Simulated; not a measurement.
CH8AlBSiZn at 8 levels of theory: results, times and hardware

CH8AlBSiZn has 13 atoms, and is taken here with a charge of +1 and with spin multiplicity 2. A run at the CCSD(T)/def2-TZVPP level (322 basis functions) took 20 s, on one NVIDIA H100 GPU and 2 threads of an AMD EPYC 7R13 (Zen 3). Every run below took under a minute.

Neighbour distances include: Zn–Al 2.50 Å, Zn–C 2.03 Å, Al–Si 2.46 Å, B–C 1.49 Å. Single points, computed with an electronic-structure code. Settings: unrestricted. Hardware for each run: one NVIDIA H100 GPU and 2 threads of an AMD EPYC 7R13 (Zen 3).

Method     Basis                       Energy (hartree)  Correlation energy (hartree)  Wall time  Notes
PBE-D4     def2-TZVPP (322 functions)  −2378.13507       –                             7.5 s
r²SCAN-D4  def2-TZVPP (322 functions)  −2378.67724       –                             7.5 s
B3LYP-D4   def2-TZVPP (322 functions)  −2378.91492       –                             2.9 s
PBE0-D4    def2-TZVPP (322 functions)  −2378.21863       –                             2.9 s
ωB97M-V    def2-TZVPP (322 functions)  −2378.58757       –                             7.0 s
B2PLYP     def2-TZVPP (322 functions)  −2378.19567       –                             4.9 s      21 frozen orbitals
MP2        def2-QZVPP (594 functions)  −2376.67661       −1.02181                      8.5 s      21 frozen orbitals
CCSD(T)    def2-TZVPP (322 functions)  −2376.60766       −1.01292                      20 s       21 frozen orbitals

No ratio to PBE-D4/def2-TZVPP is drawn for the higher levels, because of different settings or searches for a lower state.

The CCSD(T)/def2-TZVPP run was launched with:
    dft run in.yaml --threads 2 --pin off --events-out ev --progress --plain --max-ram 20480MiB --backend cuda --devices 0, --max-vram 18GiB

Times are wall-clock times, each measured once on a host shared with other jobs, which makes it rough. Other jobs may have used the GPU too. The program was a development build of December 2026, and later builds may differ in speed. Unless noted, its times include a search for a lower state from other starts. Results belong to these settings; their convergence is not shown here.
